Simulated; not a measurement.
# What PBE0 and MP2 cost for C3H2FNa

C3H2FNa has 7 atoms, and is taken here as neutral and with spin multiplicity 1. A run at the MP2/def2-TZVPP level (184 basis functions) needed 5.7 s, on 1 thread of an Arm Neoverse V1. Every run below took under a minute.

Neighbour distances include: Na–F 2.35 Å, Na–C 2.33 to 2.94 Å, C–F 1.45 Å, C–C 1.25 to 1.44 Å. Single points, run with an electronic-structure code. Each one ran with 1 thread of an Arm Neoverse V1.

| Method | Basis | Energy (hartree) | Correlation energy (hartree) | HOMO–LUMO gap (eV) | Dipole (D) | Wall time | Notes |
| --- | --- | --- | --- | --- | --- | --- | --- |
| PBE0 | def2-TZVPD (204 functions) | −377.32199 | – | 5.18 | 6.54 | 11 s | also forces |
| MP2 | def2-TZVPP (184 functions) | −376.95671 | −0.88883 | – | – | 5.7 s | 5 frozen orbitals |
| CCSD(T) | def2-SVP (81 functions) | −376.37441 | −0.61946 | – | – | 8.1 s | 5 frozen orbitals |

No ratio to PBE0/def2-TZVPD is drawn for MP2/def2-TZVPP or CCSD(T)/def2-SVP, since the runs differ in settings.

The MP2/def2-TZVPP run was launched with `dft run input.yaml --threads 1 --pin off --max-ram 2610MiB --events-out events.jsonl --progress --plain --runs-dir runs`.

Each time is the wall time of a single run on a host shared with other jobs, which makes it rough. The program was a development build of December 2026, and later builds may differ in speed. Unless noted, its times include a search for a lower state from other starts. Results belong to these settings; their convergence is not shown here.
